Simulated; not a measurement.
How long does CCSD(T) take for C2H5NS?

C2H5NS (SMILES CC#N.S) has 9 atoms, and is taken here as neutral and with spin multiplicity 1. A run at the CCSD(T)/def2-TZVPPD level (247 basis functions) needed 25 s, on 4 threads of an AMD EPYC 9R45 (Zen 5).

Neighbour distances: C–N 1.15 Å, C–C 1.45 Å, S–H 1.34 to 1.35 Å, C–H 1.09 Å. No bond of normal length joins H2S and C2H3N, which come within 2.29 Å. Single points, run with an electronic-structure code. Hardware for each run: 4 threads of an AMD EPYC 9R45 (Zen 5).

Method     Basis                        Energy (hartree)  Correlation energy (hartree)  HOMO–LUMO gap (eV)  Wall time  Notes
BLYP-D4    def2-TZVPPD (247 functions)  −532.17580        –                             –                   0.80 s
PBE-D4     def2-TZVPPD (247 functions)  −531.87359        –                             –                   0.65 s
B97M-V     def2-TZVPPD (247 functions)  −532.10549        –                             –                   2.4 s
r²SCAN-D4  def2-TZVPPD (247 functions)  −532.10469        –                             –                   1.1 s
HF         STO-3G (29 functions)        −524.58272        –                             –                   0.05 s
B3LYP-D4   def2-TZVPPD (247 functions)  −532.24900        –                             –                   0.95 s
HSE06-D4   def2-TZVPPD (247 functions)  −531.89821        –                             –                   0.95 s
PBE0-D4    def2-TZVPPD (247 functions)  −531.91355        –                             6.68                0.90 s
B2PLYP     def2-TZVPPD (247 functions)  −531.97888        –                             –                   1.8 s      8 frozen orbitals
MP2        def2-QZVPPD (433 functions)  −531.46246        −0.75682                      –                   6.5 s      8 frozen orbitals
CCSD(T)    def2-TZVPPD (247 functions)  −531.47074        −0.78150                      –                   25 s       8 frozen orbitals

On like hardware and at like settings, B2PLYP/def2-TZVPPD took about 0.74 times as long as B97M-V/def2-TZVPPD, and CCSD(T)/def2-TZVPPD about 11 times. A ratio under one can come from fewer iterations or a quieter host. No ratio to B97M-V/def2-TZVPPD is drawn for the other higher levels, because of different settings or a very short run.

The CCSD(T)/def2-TZVPPD run was launched with:
    dft run in.yaml --threads 4 --pin off --events-out ev --progress --plain --max-ram 9574MiB

Each time is the wall time of a single run on a host shared with other jobs, which makes it rough. The program was a development build of December 2026, and later builds may differ in speed. Unless noted, its times include a search for a lower state from other starts. Results belong to these settings; their convergence is not shown here.
